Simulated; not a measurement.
# The cost of calculations on NbCd15Si16P32

The system is a supercell of composition NbCd15Si16P32. A run at the HSE06 level (64 atoms, 1×1×1 shifted k mesh) needed 82 s, on one NVIDIA GB300 GPU and 8 threads of an Arm Neoverse V2.

Cell: 64 atoms, edges of 11.289, 11.289 and 10.501 Å, angles of 90°, 20.91 Å³ per atom. Single point with forces, populations and analysis of states, computed with an electronic-structure code. Settings: plane waves to 420 eV with PAW; a 1×1×1 shifted k mesh; spin-polarised; symmetry off. HSE06 took 82 s on one NVIDIA GB300 GPU and 8 threads of an Arm Neoverse V2. Result: largest force 0.410 eV/Å.

At one k point in this cell, the results of HSE06 may be off.

Starting cell: 64 atoms, edges of 11.289, 11.289 and 10.501 Å, angles of 90°, 20.91 Å³ per atom. Its atoms' positions may differ from those above. Relaxation of the atoms, run with an electronic-structure code. Further output: populations. Settings: plane waves to 420 eV with PAW; a 1×1×1 shifted k mesh; spin-polarised; symmetry off. PBEsol took 15 s on one NVIDIA GB300 GPU and 8 threads of an Arm Neoverse V2. Result: gap 0.23 eV, net moment 1.00 μB.

The HSE06 run was launched with `dft run in.yaml --threads 8 --pin off --max-ram 118750MiB --runs-dir r --events-out ev --progress --plain --backend cuda --devices 0,`.

Times are wall-clock times, each measured once on a host shared with other jobs, which makes it rough. Other jobs may have used the GPU too. The times of the program are those of a development build of December 2026. With spin, its times can include a search for a lower state. Gaps lie between the cell's highest filled and lowest empty level on the k mesh. The results hold for the settings shown, and need not be converged.
